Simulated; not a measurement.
# Al3 at 11 levels of theory: results, times and hardware

Al3 has 3 atoms, and is taken here with a charge of −1 and with spin multiplicity 1. A run at the CCSD(T)/def2-TZVPPD level (144 basis functions) needed 4.3 s, on 4 threads of an Arm Neoverse V2, building on an earlier run. Every run below took under ten seconds.

Neighbour distances: Al–Al 2.49 to 2.50 Å. Single points, run with an electronic-structure code. Each run used 4 threads of an Arm Neoverse V2.

| Method | Basis | Energy (hartree) | Correlation energy (hartree) | HOMO–LUMO gap (eV) | Wall time | Notes |
| --- | --- | --- | --- | --- | --- | --- |
| LDA | def2-TZVPD (129 functions) | −724.16925 | – | 0.63 | 0.50 s | no search from other starts; started from an earlier run |
| PBE-D4 | def2-TZVPD (129 functions) | −726.90115 | – | 0.64 | 0.85 s | no search from other starts; started from an earlier run |
| r²SCAN-D4 | def2-TZVPD (129 functions) | −727.20711 | – | 0.74 | 2.0 s | no search from other starts; started from an earlier run |
| HF | 6-31G (39 functions) | −725.61158 | – | 5.39 | 0.10 s | no search from other starts |
| B3LYP-D4 | def2-TZVPD (129 functions) | −727.35295 | – | 1.61 | 1.1 s | no search from other starts; started from an earlier run |
| HSE06-D4 | def2-TZVPD (129 functions) | −726.93663 | – | 1.11 | 1.1 s | no search from other starts; started from an earlier run |
| PBE0-D4 | def2-TZVPD (129 functions) | −726.95340 | – | 1.81 | 1.4 s | started from an earlier run |
| B2PLYP | def2-TZVPD (129 functions) | −726.93441 | – | – | 1.9 s | 15 frozen orbitals; no search from other starts; started from an earlier run |
| MP2 | def2-TZVPD (129 functions) | −725.93435 | −0.23217 | – | 0.90 s | 15 frozen orbitals; no search from other starts; started from an earlier run |
| RPA@PBE | def2-TZVPD (129 functions) | −726.09514 | −0.42627 | – | 3.0 s | 15 frozen orbitals; no search from other starts; started from an earlier run |
| CCSD(T) | def2-TZVPPD (144 functions) | −725.98160 | −0.27935 | – | 4.3 s | 15 frozen orbitals; no search from other starts; started from an earlier run |

No ratio to PBE-D4/def2-TZVPD is drawn for the higher levels, because of different settings or a start from an earlier run. The highest filled level lies above zero in at least one run, where the extra charge is then held only by the finite basis.

The CCSD(T)/def2-TZVPPD run was launched with `dft run in.yaml --threads 4 --pin off --events-out ev --progress --plain --max-ram 3916MiB`.

Times are wall-clock times, each measured once on a host shared with other jobs, which makes it rough. The program was a development build of December 2026, and later builds may differ in speed. Unless noted, its times include a search for a lower state from other starts. The results hold for the settings shown, and need not be converged.
